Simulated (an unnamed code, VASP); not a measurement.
# The cost of calculations on ZnAl2S4

The system is a periodic cell of composition ZnAl2S4. A run at the r²SCAN level (28 atoms, 3×4×5 k mesh) took 3.7 min in the unnamed code, on 1 thread of an Arm Neoverse V2.

Cell: 28 atoms, space group Pnma, edges of 12.475, 7.222 and 5.911 Å, angles of 90°, 19.02 Å³ per atom. Single points with forces, stress, populations and field gradients, computed with the unnamed code. Settings: a 3×4×5 k mesh; no spin polarisation. Hardware for each run: 1 thread of an Arm Neoverse V2.

| Method | Basis | Gap (eV) | Pressure (GPa) | Largest force (eV/Å) | Wall time | Notes |
| --- | --- | --- | --- | --- | --- | --- |
| PBE | PAW, 420 eV | 2.18 | 0.0 | 0.081 | 2.0 min | also fields on a grid |
| r²SCAN | PAW, 500 eV | 2.71 | −1.8 | 0.133 | 3.7 min |  |

The cell is the same as above. Single point with forces, stress and field gradients, computed with VASP 6.6.1. Settings: plane waves to 440 eV with PAW (Al, S, Zn); a 3×4×5 k mesh; no spin polarisation. r²SCAN result: gap 2.71 eV, pressure −2.1 GPa, largest force 0.144 eV/Å.

The r²SCAN (unnamed code) run was launched with `dft run input.yaml --threads 1 --pin off --max-ram 2560MiB --backend cpu --events-out ev --progress --plain --runs-dir out`.

Each time is the wall time of a single run on a host shared with other jobs, which makes it rough. The times of the unnamed code are those of a development build of December 2026. Gaps are read on the k mesh, which can miss the band edges. The results hold for the settings shown, and need not be converged.
